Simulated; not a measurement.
# The cost of calculations on Co12Si23

The system is a supercell of composition Co12Si23. A run at the r²SCAN level (35 atoms, 3×3×2 k mesh) took 15 s, on one NVIDIA H100 GPU and 2 threads of an AMD EPYC 7R13 (Zen 3). Every run below took under a minute.

Cell: 35 atoms, edges of 7.579, 7.579 and 11.369 Å, angles of 60°, 13.19 Å³ per atom. Single points with forces, run with an electronic-structure code. Settings: a 3×3×2 k mesh; no spin polarisation. Each run used one NVIDIA H100 GPU and 2 threads of an AMD EPYC 7R13 (Zen 3).
- LDA (plane waves to 420 eV with PAW): 13 s; no gap, largest force 0.337 eV/Å
- PBEsol (plane waves to 420 eV with PAW): 14 s; no gap, largest force 0.125 eV/Å
- r²SCAN (plane waves to 500 eV with PAW): 15 s; no gap, largest force 0.142 eV/Å

No ratio to LDA is drawn for r²SCAN, since the runs differ in settings.

Times are wall-clock times, each measured once on a host shared with other jobs, which makes it rough. Other jobs may have used the GPU too. The program was a development build of December 2026, and later builds may differ in speed. The results hold for the settings shown, and need not be converged.
